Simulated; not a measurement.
# Timings for Si23O49: PBEsol and HSE06

The system is a supercell of composition Si23O49 with a charge of −1 per cell. A run at the HSE06 level (72 atoms, 1×1×1 shifted k mesh) took 38 s, on one NVIDIA GB300 GPU and 8 threads of an Arm Neoverse V2.

Cell: 72 atoms, edges of 9.902, 9.902 and 10.886 Å, angles of 90°, 90° and 120°, 12.84 Å³ per atom. Single point with forces, populations and analysis of states, computed with an electronic-structure code. Settings: plane waves to 420 eV with PAW; a 1×1×1 shifted k mesh; spin-polarised; symmetry off. HSE06 took 38 s on one NVIDIA GB300 GPU and 8 threads of an Arm Neoverse V2. Result: gap 0.89 eV, largest force 0.938 eV/Å, net moment 1.00 μB.

At one k point in this cell, the results of HSE06 may be off. The forces show that the atoms are well away from equilibrium.

Starting cell: 72 atoms, edges of 9.902, 9.902 and 10.886 Å, angles of 90°, 90° and 120°, 12.84 Å³ per atom. Its atoms' positions may differ from those above. Relaxation of the atoms, run with an electronic-structure code. Further output: populations. Settings: plane waves to 420 eV with PAW; a 1×1×1 shifted k mesh; spin-polarised; symmetry off. PBEsol took 41 s on one NVIDIA GB300 GPU and 8 threads of an Arm Neoverse V2. Result: gap 0.52 eV, net moment 1.00 μB.

The HSE06 run was launched with `dft run in.yaml --threads 8 --pin off --max-ram 118750MiB --runs-dir r --events-out ev --progress --plain --backend cuda --devices 0,`.

Each time is the wall time of a single run on a shared host, where other jobs can slow it. Other jobs may have used the GPU too. The program was a development build of December 2026, and later builds may differ in speed. With spin, its times can include a search for a lower state. Gaps lie between the cell's highest filled and lowest empty level on the k mesh. The 1×1×1 mesh is coarse, and a denser one would cost more. The results hold for the settings shown, and need not be converged.
